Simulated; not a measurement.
# Timings for C4H8F: r²SCAN, CCSD(T) and more

C4H8F (SMILES C[CH]C(C)F) has 13 atoms, and is taken here as neutral and with spin multiplicity 2. A run at the CCSD(T)/def2-SVP level (110 basis functions) finished in 2.2 min, on 2 threads of an AMD EPYC (Zen 3). Every run below took under five minutes.

Neighbour distances: C–F 1.42 Å, C–C 1.49 to 1.52 Å, C–H 1.09 to 1.10 Å. Single points, run with an electronic-structure code. Settings: unrestricted. Each one ran with 2 threads of an AMD EPYC (Zen 3).
- MP2 (def2-TZVPP, 267 functions; 5 frozen orbitals): 30 s; energy −256.54420 hartree, correlation energy −0.91335 hartree
- CCSD(T) (def2-SVP, 110 functions; 5 frozen orbitals): 2.2 min; energy −256.14001 hartree, correlation energy −0.80542 hartree

No ratio is drawn from the two times, since the runs differ in settings.

Another geometry was used too. Neighbour distances: C–F 1.39 Å, C–C 1.47 to 1.54 Å, C–H 1.08 to 1.10 Å. Single point, computed with an electronic-structure code. Settings: def2-SVP (110 functions); unrestricted; no search from other starts. r²SCAN-D4 took 7.8 s on 2 threads of an AMD EPYC (Zen 3). Result: energy −256.69082 hartree.

The CCSD(T)/def2-SVP run was launched with `dft run input.yaml --threads 2 --pin off --max-ram 4350MiB --events-out events.jsonl --progress --plain --runs-dir runs`.

Times are wall-clock times, each measured once on a host shared with other jobs, which makes it rough. The times of the program are those of a development build of December 2026. Unless noted, its times include a search for a lower state from other starts. Results belong to these settings; their convergence is not shown here.
